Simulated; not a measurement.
# How long does PBE0 take for TiN2H6O2?

TiN2H6O2 has 11 atoms, and is taken here with a charge of +1 and with spin multiplicity 2. A run at the PBE0/def2-TZVPD level (256 basis functions) took 24 s, on 2 threads of an Arm Neoverse V2.

Neighbour distances: Ti–O 1.79 Å, Ti–N 1.87 Å, O–H 0.96 Å, N–H 1.02 Å. Single point, computed with an electronic-structure code. Settings: def2-TZVPD (256 functions); unrestricted. PBE0 took 24 s on 2 threads of an Arm Neoverse V2. Result: energy −1112.50509 hartree.

Another geometry was used too. Neighbour distances: Ti–O 1.90 Å, Ti–N 1.98 Å, O–H 1.01 Å, N–H 1.06 Å. The geometry need not be a minimum. Single point with forces, computed with an electronic-structure code. Settings: 6-31G (75 functions); unrestricted; density fitting. wPBEh took 2.0 s on 4 threads of an Arm Neoverse V2. Result: energy −1112.29454 hartree.

The PBE0/def2-TZVPD run was launched with `dft run input.yaml --threads 2 --pin off --max-ram 5220MiB --events-out events.jsonl --progress --plain --runs-dir runs`.

Each time is the wall time of a single run on a host shared with other jobs, which makes it rough. The program was a development build of December 2026, and later builds may differ in speed. Unless noted, its times include a search for a lower state from other starts. The results hold for the settings shown, and need not be converged.
